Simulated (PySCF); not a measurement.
# Timings for C5H8NO: CAM-B3LYP and PBE0

C5H8NO (SMILES CC[n+]1ccoc1) has 15 atoms, and is taken here with a charge of +1 and with spin multiplicity 1. An NMR calculation at the PBE0/pcSseg-1 level (159 basis functions) finished in 12 s in PySCF, on 1 thread of an AMD EPYC 9R45 (Zen 5).

Neighbour distances: C–O 1.28 to 1.30 Å, C–N 1.31 to 1.45 Å, C–C 1.35 to 1.48 Å, C–H 1.07 to 1.12 Å. TDDFT calculation with polarisability, computed with PySCF 2.14.0 (with in-house routines). Settings: def2-SVPD (207 functions); density fitting. CAM-B3LYP (5 singlets and 2 triplets) took 20 s on 1 thread of an AMD EPYC 9R45 (Zen 5). Result: lowest singlet excitation 6.24 eV, HOMO–LUMO gap 9.41 eV.

The geometry is the same as above. NMR calculation with field gradients, run with PySCF 2.14.0 (with in-house routines). Settings: pcSseg-1 (159 functions); density fitting. PBE0 took 12 s on 1 thread of an AMD EPYC 9R45 (Zen 5). Result: mean C shielding 86.0 ppm, mean H shielding 26.26 ppm, HOMO–LUMO gap 7.01 eV.

Each time is the wall time of a single run on a shared host, where other jobs can slow it. The results hold for the settings shown, and need not be converged.
